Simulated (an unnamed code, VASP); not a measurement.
LiSnBr3 at 2 levels of theory: results, times and hardware

The system is a crystal of composition LiSnBr3. A relaxation of cell and atoms at the r²SCAN+rVV10 level (10 atoms, 4×4×4 k mesh) finished in 42 s in the unnamed code, on 4 threads of an Intel Xeon 6975P-C (Granite Rapids).

Starting cell: 10 atoms, space group R-3, edges of 7.653 Å, angles of 56°, 28.74 Å³ per atom. Relaxation of cell and atoms, computed with the unnamed code. Settings: plane waves to 500 eV with PAW; a 4×4×4 k mesh; no spin polarisation. r²SCAN+rVV10 took 42 s on 4 threads of an Intel Xeon 6975P-C (Granite Rapids). Result: relaxed volume 28.96 Å³/atom, gap 2.92 eV.

The cell is the same as at the start above. Single point with forces and stress, run with VASP 6.6.1. Settings: plane waves to 750 eV with PAW (Br, Li_sv, Sn_d); a 4×4×4 k mesh; no spin polarisation; PBEsol, with 1 MPI rank on an Intel Xeon. Result: gap 2.53 eV, pressure 0.0 GPa, largest force 0.006 eV/Å.

The r²SCAN+rVV10 run was launched with:
    dft run input.yaml --threads 4 --pin off --max-ram 4608MiB --backend cpu --events-out ev --progress --plain --runs-dir out

Times are wall-clock times, each measured once on a host shared with other jobs, which makes it rough. The unnamed code was a development build of December 2026, and later builds may differ in speed. Gaps are read on the k mesh, which can miss the band edges. Results belong to these settings; their convergence is not shown here.
